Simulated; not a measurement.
How long does CCSD(T) take for Sc3?

Sc3 has 3 atoms, and is taken here with a charge of −1 and with spin multiplicity 1. A run at the CCSD(T)/def2-TZVPPD level (201 basis functions) needed 3.4 min, on 4 threads of an Arm Neoverse V1, building on an earlier run. Every run below took under five minutes.

Neighbour distances: Sc–Sc 2.77 Å. Single points, computed with an electronic-structure code. Settings: no search from other starts; started from an earlier run. Each run used 4 threads of an Arm Neoverse V1.

Method      Basis                        Energy (hartree)  Correlation energy (hartree)  HOMO–LUMO gap (eV)  Wall time  Notes
PBE-D4      def2-TZVPD (144 functions)   −2281.32776       –                             0.54                2.6 s      also forces
revPBE-D4   def2-TZVPD (144 functions)   −2281.68746       –                             0.58                2.2 s
B97M-V      def2-TZVPD (144 functions)   −2281.38026       –                             0.77                9.0 s
r²SCAN-D4   def2-TZVPD (144 functions)   −2281.85013       –                             0.81                5.5 s
PBE0-D4     def2-TZVPD (144 functions)   −2281.38206       –                             2.32                3.3 s
r²SCANh-D4  def2-TZVPD (144 functions)   −2281.82235       –                             1.52                7.0 s
ωB97X-V     def2-TZVPD (144 functions)   −2281.57617       –                             5.02                34 s
MP2         def2-TZVPD (144 functions)   −2279.97384       −0.90084                      –                   15 s       15 frozen orbitals
RPA@PBE     def2-TZVPD (144 functions)   −2280.40576       −1.47587                      –                   4.2 s      15 frozen orbitals
CCSD(T)     def2-TZVPPD (201 functions)  −2280.11252       −1.03721                      –                   3.4 min    15 frozen orbitals

No ratio to PBE-D4/def2-TZVPD is drawn for the higher levels, since the runs differ in settings. The highest filled level lies above zero in at least one run, where the extra charge is then held only by the finite basis. The T1 diagnostic reaches 0.063, so coupled cluster is less dependable here than usual.

The CCSD(T)/def2-TZVPPD run was launched with:
    dft run in.yaml --threads 4 --pin off --events-out ev --progress --plain --max-ram 3916MiB

Each time is the wall time of a single run on a host shared with other jobs, which makes it rough. The times of the program are those of a development build of December 2026. Results belong to these settings; their convergence is not shown here.
